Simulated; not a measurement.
# C3H9GdS3: results and run times by method

C3H9GdS3 has 16 atoms, and is taken here as neutral and with spin multiplicity 8, which need not be its ground state. A run at the RPA@PBE/def2-SVP level (219 basis functions) needed 22 s, on 4 threads of an Arm Neoverse V2, building on an earlier run.

Neighbour distances include: Gd–S 2.55 to 2.57 Å, Gd–C 2.89 to 3.29 Å, C–S 1.84 to 1.85 Å, Gd–H 2.42 to 2.66 Å. Single points, computed with an electronic-structure code. Settings: unrestricted; no search from other starts; core potential; started from an earlier run. Hardware for each run: 4 threads of an Arm Neoverse V2.
- PBE-D4 (def2-SVP, 219 functions): 9.0 s; energy −2078.92136 hartree
- r²SCAN-D4 (def2-TZVP, 351 functions; also forces): 39 s; energy −2079.88567 hartree, dipole 2.53 D
- PBE0-D4 (def2-SVP, 219 functions): 14 s; energy −2078.95522 hartree
- MP2 (def2-SVP, 219 functions; 22 frozen orbitals): 12 s; energy −2076.23428 hartree, correlation energy −1.69565 hartree
- RPA@PBE (def2-SVP, 219 functions; 22 frozen orbitals): 22 s; energy −2076.96061 hartree, correlation energy −2.56253 hartree

No ratio to PBE-D4/def2-SVP is drawn for the higher levels, because of different settings or a start from an earlier run.

The RPA@PBE/def2-SVP run was launched with `dft run in.yaml --threads 4 --pin off --events-out ev --progress --plain --max-ram 6963MiB`.

Each time is the wall time of a single run on a shared host, where other jobs can slow it. The program was a development build of December 2026, and later builds may differ in speed. The results hold for the settings shown, and need not be converged.
